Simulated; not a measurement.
# Timings for CaI2: PBE, CCSD(T) and more

CaI2 has 3 atoms, and is taken here with a charge of −1 and with spin multiplicity 4, which need not be its ground state. A run at the CCSD(T)/def2-SVPD level (97 basis functions) finished in 14 s, on 4 threads of an Arm Neoverse V1, building on an earlier run.

Neighbour distances: I–I 3.24 Å, Ca–I 3.17 Å. Single points, run with an electronic-structure code. Settings: unrestricted; no search from other starts; core potential; started from an earlier run. Each one ran with 4 threads of an Arm Neoverse V1.

| Method | Basis | Energy (hartree) | Correlation energy (hartree) | Wall time | Notes |
| --- | --- | --- | --- | --- | --- |
| PBE-D4 | def2-TZVPD (154 functions) | −1272.83620 | – | 7.5 s |  |
| r²SCAN-D4 | def2-TZVPD (154 functions) | −1273.27748 | – | 25 s |  |
| HF | def2-TZVPD (154 functions) | −1270.17655 | – | 4.3 s |  |
| BHLYP-D4 | def2-TZVPD (154 functions) | −1272.99606 | – | 16 s |  |
| CAM-B3LYP-D4 | def2-TZVPD (154 functions) | −1273.11248 | – | 16 s |  |
| PBE0-D4 | def2-TZVPD (154 functions) | −1272.93341 | – | 13 s |  |
| PBE-QIDH | def2-TZVPD (154 functions) | −1272.52171 | – | 11 s | 13 frozen orbitals |
| MP2 | def2-TZVPD (154 functions) | −1271.35556 | −1.17901 | 6.0 s | 13 frozen orbitals |
| RPA@PBE | def2-TZVPD (154 functions) | −1271.68762 | −1.55090 | 11 s | 13 frozen orbitals |
| CCSD(T) | def2-SVPD (97 functions) | −1270.47658 | −0.39726 | 14 s | 13 frozen orbitals |

No ratio to PBE-D4/def2-TZVPD is drawn for the higher levels, because of different settings or a start from an earlier run. The highest filled level lies above zero in at least one run, where the extra charge is then held only by the finite basis.

The CCSD(T)/def2-SVPD run was launched with `dft run in.yaml --threads 4 --pin off --events-out ev --progress --plain --max-ram 3916MiB`.

Each time is the wall time of a single run on a shared host, where other jobs can slow it. The times of the program are those of a development build of December 2026. The results hold for the settings shown, and need not be converged.
